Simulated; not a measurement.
# Ca2O3: results and run times by method

Ca2O3 has 5 atoms, and is taken here with a charge of −1 and with spin multiplicity 2. A run at the CCSD(T)/def2-SVPD level (123 basis functions) finished in 1.7 min, on 4 threads of an Arm Neoverse V1, building on an earlier run. Every run below took under five minutes.

Neighbour distances: Ca–Ca 4.21 Å, Ca–O 2.00 to 2.10 Å. Single points, computed with an electronic-structure code. Settings: unrestricted; no search from other starts; started from an earlier run. Each one ran with 4 threads of an Arm Neoverse V1.

| Method | Basis | Energy (hartree) | Correlation energy (hartree) | Wall time | Notes |
| --- | --- | --- | --- | --- | --- |
| LDA | def2-TZVPD (192 functions) | −1575.76614 | – | 2.0 s |  |
| PBE-D4 | def2-TZVPD (192 functions) | −1580.37071 | – | 4.9 s | also forces |
| r²SCAN-D4 | def2-TZVPD (192 functions) | −1580.84311 | – | 11 s |  |
| CAM-B3LYP-D4 | def2-TZVPD (192 functions) | −1580.98286 | – | 21 s |  |
| PBE0-D4 | def2-TZVPD (192 functions) | −1580.39926 | – | 16 s |  |
| B2PLYP | def2-TZVPD (192 functions) | −1580.52769 | – | 17 s | 13 frozen orbitals |
| MP2 | def2-TZVPD (192 functions) | −1579.31196 | −1.07474 | 10 s | 13 frozen orbitals |
| CCSD(T) | def2-SVPD (123 functions) | −1578.68277 | −0.87056 | 1.7 min | 13 frozen orbitals |

No ratio to PBE-D4/def2-TZVPD is drawn for the higher levels, since the runs differ in settings. The highest filled level lies above zero in at least one run, where the extra charge is then held only by the finite basis. ⟨S²⟩ of the unrestricted determinant reaches 1.79, against 0.75 for a pure spin state. The T1 diagnostic reaches 0.059, so coupled cluster is less dependable here than usual.

The CCSD(T)/def2-SVPD run was launched with `dft run in.yaml --threads 4 --pin off --events-out ev --progress --plain --max-ram 4787MiB`.

Each time is the wall time of a single run on a shared host, where other jobs can slow it. The program was a development build of December 2026, and later builds may differ in speed. Results belong to these settings; their convergence is not shown here.
